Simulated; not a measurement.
# C7H9S at 3 levels of theory: results, times and hardware

C7H9S (SMILES CCc1cc[s+]cc1) has 17 atoms, and is taken here with a charge of +1 and with spin multiplicity 1. A run at the CCSD(T)/def2-SVP level (161 basis functions) needed 58 s, on 4 threads of an Arm Neoverse V1. Every run below took under a minute.

Neighbour distances: C–S 1.70 to 1.71 Å, C–C 1.39 to 1.55 Å, C–H 1.10 to 1.11 Å. Single points, computed with an electronic-structure code. Each run used 4 threads of an Arm Neoverse V1.

| Method | Basis | Energy (hartree) | Correlation energy (hartree) | Wall time | Notes |
| --- | --- | --- | --- | --- | --- |
| MP2 | def2-TZVPP (385 functions) | −669.00654 | −1.29418 | 16 s | 12 frozen orbitals |
| CCSD(T) | def2-SVP (161 functions) | −668.44971 | −1.17431 | 58 s | 12 frozen orbitals |

No cost ratio is given, since the runs differ in settings.

Another geometry was used too. Neighbour distances: C–S 1.70 Å, C–C 1.37 to 1.54 Å, C–H 1.08 to 1.09 Å. Single point, run with an electronic-structure code. Settings: def2-SVP (161 functions); no search from other starts. r²SCAN-D4 took 2.8 s on 4 threads of an Arm Neoverse V1. Result: energy −669.58119 hartree.

The CCSD(T)/def2-SVP run was launched with `dft run input.yaml --threads 4 --pin off --max-ram 7830MiB --events-out events.jsonl --progress --plain --runs-dir runs`.

Times are wall-clock times, each measured once on a shared host, where other jobs can slow it. The times of the program are those of a development build of December 2026. Unless noted, its times include a search for a lower state from other starts. Results belong to these settings; their convergence is not shown here.
